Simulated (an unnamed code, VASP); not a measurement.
How long does HSE06 take for In3Al5As8?

The system is a periodic cell of composition In3Al5As8. A run at the HSE06 level (64 atoms, 1×1×1 shifted k mesh) took 62 s in the unnamed code, on one NVIDIA H100 GPU and 4 threads of an AMD EPYC 7R13 (Zen 3).

Cell: 64 atoms, space group P1, edges of 11.648 Å, angles of 90°, 24.69 Å³ per atom. Single point with forces, populations and analysis of states, computed with the unnamed code. Settings: plane waves to 420 eV with PAW; a 1×1×1 shifted k mesh; no spin polarisation; symmetry off. HSE06 took 62 s on one NVIDIA H100 GPU and 4 threads of an AMD EPYC 7R13 (Zen 3). Result: gap 2.56 eV, largest force 0.052 eV/Å.

The cell is the same as above. Single point with forces and stress, computed with VASP 6.6.1. Settings: plane waves to 520 eV with PAW (Al, As, In_d); a 1×1×1 shifted k mesh; no spin polarisation; symmetry off. PBEsol result: gap 1.65 eV, pressure 0.2 GPa, largest force 0.131 eV/Å.

The HSE06 run was launched with:
    dft run in.yaml --threads 4 --pin off --max-ram 42750MiB --runs-dir r --events-out ev --progress --plain --backend cuda --devices 0, --max-vram 37GiB

Times are wall-clock times, each measured once on a host shared with other jobs, which makes it rough. Other jobs may have used the GPU too. The times of the unnamed code are those of a development build of December 2026. Gaps are read on the k mesh, which can miss the band edges. The results hold for the settings shown, and need not be converged.
